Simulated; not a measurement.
# BSiH5O: results and run times by method

BSiH5O (SMILES B[SiH2]O) has 8 atoms, and is taken here as neutral and with spin multiplicity 1. A run at the CCSD(T)/def2-TZVPP level (174 basis functions) took 22 s, on 2 threads of an Arm Neoverse V2. Every run below took under a minute.

Neighbour distances include: Si–O 1.65 Å, B–Si 2.00 Å, Si–H 1.49 to 1.50 Å, O–H 0.96 Å. Single points, computed with an electronic-structure code. Each one ran with 2 threads of an Arm Neoverse V2.

| Method | Basis | Energy (hartree) | Correlation energy (hartree) | HOMO–LUMO gap (eV) | Dipole (D) | Wall time | Notes |
| --- | --- | --- | --- | --- | --- | --- | --- |
| LDA | def2-TZVPP (174 functions) | −390.58296 | – | 2.98 | – | 1.1 s |  |
| BLYP-D4 | def2-TZVPP (174 functions) | −392.59255 | – | 3.25 | – | 1.5 s |  |
| B97M-V | def2-TZVPP (174 functions) | −392.53267 | – | 3.76 | – | 6.5 s |  |
| r²SCAN-D4 | def2-TZVPP (174 functions) | −392.53432 | – | 3.80 | 1.43 | 3.3 s | also forces |
| BHLYP-D4 | def2-TZVPP (174 functions) | −392.57888 | – | 7.82 | – | 1.9 s |  |
| HSE06-D4 | def2-TZVPP (174 functions) | −392.36432 | – | 4.71 | – | 2.0 s |  |
| PBE0-D4 | def2-TZVPP (174 functions) | −392.37705 | – | 5.50 | – | 2.0 s |  |
| B2PLYP | def2-TZVPP (174 functions) | −392.42059 | – | – | – | 3.0 s | 7 frozen orbitals |
| MP2 | def2-QZVPP (334 functions) | −391.96858 | −0.50224 | – | – | 10 s | 7 frozen orbitals |
| RPA@PBE | def2-TZVPP (174 functions) | −392.23465 | −0.82105 | – | – | 3.1 s | 7 frozen orbitals |
| CCSD(T) | def2-TZVPP (174 functions) | −391.97281 | −0.52082 | – | – | 22 s | 7 frozen orbitals |

At the same numerical settings on the same kind of machine, B2PLYP/def2-TZVPP took about 2.8 times as long as LDA/def2-TZVPP, RPA@PBE/def2-TZVPP about 2.9 times and CCSD(T)/def2-TZVPP about 20 times. No ratio to LDA/def2-TZVPP is drawn for r²SCAN-D4/def2-TZVPP or MP2/def2-QZVPP, since the runs differ in settings.

Neighbour distances at the start include: Si–O 1.71 Å, B–Si 1.88 Å, Si–H 1.49 Å, O–H 0.96 Å. Geometry optimisations, run with an electronic-structure code.

| Method | Basis | Energy (hartree) | Dipole (D) | Wall time | Hardware | Notes |
| --- | --- | --- | --- | --- | --- | --- |
| PBE-D4 | def2-SVP (71 functions) | −392.10177 | 1.47 | 9.5 s | 2 threads, Arm Neoverse V2 |  |
| r²SCAN-D4 | def2-SVP (71 functions) | −392.29950 | 1.54 | 54 s | 1 thread, Intel Xeon at 2.5 GHz (Skylake/Cascade Lake) |  |
| PBE0 | 6-31G* (59 functions) | −392.28934 | 1.69 | 14 s | 1 thread, Intel Xeon Platinum 8488C (Sapphire Rapids) | no search from other starts |

No ratio to PBE-D4/def2-SVP is drawn for r²SCAN-D4/def2-SVP or PBE0/6-31G*, since the runs differ in hardware and settings.

The CCSD(T)/def2-TZVPP run was launched with `dft run in.yaml --threads 2 --pin off --events-out ev --progress --plain --max-ram 4352MiB`.

Times are wall-clock times, each measured once on a shared host, where other jobs can slow it. The times of the program are those of a development build of December 2026. Unless noted, its times include a search for a lower state from other starts. Results belong to these settings; their convergence is not shown here.
